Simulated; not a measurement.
C2H8O4Zr: results and run times by method

C2H8O4Zr has 15 atoms, and is taken here as neutral and with spin multiplicity 1. A run at the CCSD(T)/def2-TZVPP level needed 12 s, on one NVIDIA H100 GPU and 4 threads of an AMD EPYC 7R13 (Zen 3).

Neighbour distances include: Zr–O 1.93 Å, C–O 1.39 Å, C–C 1.52 Å, O–H 0.95 Å. Single points, computed with an electronic-structure code. Settings: def2-TZVPP; core potential.

Method     Energy (hartree)  Dipole (D)  Wall time  Hardware                                            Notes
LDA        −426.40523        0.16        5.6 s      8 threads, AMD EPYC (Zen 3)                         also forces
PBE-D4     −429.01024        0.18        6.7 s      8 threads, AMD EPYC (Zen 3)                         also forces
B97M-V     −429.33249        0.26        20 s       8 threads, AMD EPYC (Zen 3)                         also forces
r²SCAN-D4  −429.24780        0.19        12 s       8 threads, AMD EPYC (Zen 3)                         also forces
B3LYP-D4   −429.45947        0.18        13 s       8 threads, AMD EPYC (Zen 3)                         also forces
PBE0-D4    −428.98868        0.19        12 s       8 threads, AMD EPYC (Zen 3)                         also forces
ωB97M-V    −429.19681        0.23        23 s       8 threads, AMD EPYC (Zen 3)                         also forces
B2PLYP     −429.06800        –           18 s       8 threads, AMD EPYC (Zen 3)
MP2        −428.48226        –           10 s       8 threads, AMD EPYC (Zen 3)
CCSD(T)    −428.56885        –           12 s       1 × NVIDIA H100 + 4 threads, AMD EPYC 7R13 (Zen 3)

At the same numerical settings on the same kind of machine, r²SCAN-D4 took about 1.9 times as long as PBE-D4, and ωB97M-V about 3.5 times. No ratio to PBE-D4 is drawn for B2PLYP, MP2 or CCSD(T), since the runs differ in hardware or settings.

The MP2 run was launched with:
    dft run input.yaml --threads 8 --pin off --max-ram 18432MiB --backend cpu --events-out ev --progress --plain --runs-dir out

Each time is the wall time of a single run on a shared host, where other jobs can slow it. Other jobs may have used the GPU too. The times of the program are those of a development build of December 2026. Unless noted, its times include a search for a lower state from other starts. Results belong to these settings; their convergence is not shown here.
